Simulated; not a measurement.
AlAsH6 at 3 levels of theory: results, times and hardware

AlAsH6 has 8 atoms, and is taken here as neutral and with spin multiplicity 3, which need not be its ground state. A run at the PBE0-D4/def2-TZVP level (121 basis functions) finished in 9.5 s, on 4 threads of an Intel Xeon at 2.5 GHz. Every run below took under a minute.

Neighbour distances: Al–As 2.62 Å, As–H 1.51 Å, Al–H 1.60 Å. Single points, run with an electronic-structure code. Settings: def2-TZVP (121 functions); unrestricted; no search from other starts. Hardware for each run: 4 threads of an Intel Xeon at 2.5 GHz.

Method     Energy (hartree)  Wall time  Notes
PBE-D4     −2481.18298       3.4 s      started from an earlier run
r²SCAN-D4  −2481.62028       11 s       started from an earlier run
PBE0-D4    −2481.26370       9.5 s

No ratio to PBE-D4 is drawn for r²SCAN-D4 or PBE0-D4, because of different settings or a start from an earlier run.

The PBE0-D4 run was launched with:
    dft run in.yaml --threads 4 --pin off --events-out ev --progress --plain --max-ram 3916MiB

Times are wall-clock times, each measured once on a host shared with other jobs, which makes it rough. The program was a development build of December 2026, and later builds may differ in speed. The results hold for the settings shown, and need not be converged.
